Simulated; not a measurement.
# Timings for C4H9AlO: r²SCAN, CCSD(T) and more

C4H9AlO has 15 atoms, and is taken here as neutral and with spin multiplicity 1. A run at the CCSD(T)/def2-SVP level (133 basis functions) needed 30 s, on 2 threads of an Arm Neoverse V1. Every run below took under a minute.

Neighbour distances include: Al–O 1.97 Å, Al–C 1.96 to 2.00 Å, C–O 1.50 Å, C–C 1.34 to 1.47 Å. Single points, run with an electronic-structure code. Hardware for each run: 2 threads of an Arm Neoverse V1.
- MP2 (def2-TZVPP, 323 functions; 10 frozen orbitals): 14 s; energy −474.55670 hartree, correlation energy −1.00028 hartree
- CCSD(T) (def2-SVP, 133 functions; 10 frozen orbitals): 30 s; energy −474.10649 hartree, correlation energy −0.89946 hartree

No cost ratio is given, since the runs differ in settings.

Another geometry was used too. Neighbour distances include: Al–O 1.83 Å, Al–C 1.99 to 2.03 Å, C–O 1.51 Å, C–C 1.33 to 1.46 Å. Single point, run with an electronic-structure code. Settings: def2-SVP (133 functions); no search from other starts. r²SCAN-D4 took 3.3 s on 2 threads of an Arm Neoverse V1. Result: energy −475.04332 hartree, HOMO–LUMO gap 5.00 eV.

The CCSD(T)/def2-SVP run was launched with `dft run input.yaml --threads 2 --pin off --max-ram 5220MiB --events-out events.jsonl --progress --plain --runs-dir runs`.

Times are wall-clock times, each measured once on a host shared with other jobs, which makes it rough. The program was a development build of December 2026, and later builds may differ in speed. Unless noted, its times include a search for a lower state from other starts. Results belong to these settings; their convergence is not shown here.
